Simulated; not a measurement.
How long does CCSD(T) take for C5H8OSi?

C5H8OSi (SMILES C=C1C=C(C)[SiH2]O1) has 15 atoms, and is taken here as neutral and with spin multiplicity 1. A run at the CCSD(T)/def2-SVP level (142 basis functions) finished in 6.6 s, on 4 threads of an AMD EPYC 9R45 (Zen 5). Every run below took under ten seconds.

Neighbour distances include: Si–O 1.70 Å, Si–C 1.87 Å, C–O 1.37 Å, C–C 1.34 to 1.50 Å. Single points, computed with an electronic-structure code. Each one ran with 4 threads of an AMD EPYC 9R45 (Zen 5).

Method   Basis                       Energy (hartree)  Correlation energy (hartree)  HOMO–LUMO gap (eV)  Dipole (D)  Wall time  Notes
PBE0     def2-SVPD (211 functions)   −559.35532        –                             5.40                2.13        1.8 s      also forces
MP2      def2-TZVPP (340 functions)  −559.07458        −1.15461                      –                   –           3.3 s      11 frozen orbitals
CCSD(T)  def2-SVP (142 functions)    −558.54365        −1.03617                      –                   –           6.6 s      11 frozen orbitals

No ratio to PBE0/def2-SVPD is drawn for MP2/def2-TZVPP or CCSD(T)/def2-SVP, since the runs differ in settings.

Another geometry was used too. Neighbour distances include: Si–O 1.65 Å, Si–C 1.89 Å, C–O 1.37 Å, C–C 1.33 to 1.49 Å. Single point, computed with an electronic-structure code. Settings: def2-SVP (142 functions); no search from other starts. r²SCAN-D4 took 0.66 s on 4 threads of an AMD EPYC 9R45 (Zen 5). Result: energy −559.58942 hartree.

The CCSD(T)/def2-SVP run was launched with:
    dft run input.yaml --threads 4 --pin off --max-ram 7830MiB --events-out events.jsonl --progress --plain --runs-dir runs

Times are wall-clock times, each measured once on a shared host, where other jobs can slow it. The program was a development build of December 2026, and later builds may differ in speed. Unless noted, its times include a search for a lower state from other starts. The results hold for the settings shown, and need not be converged.
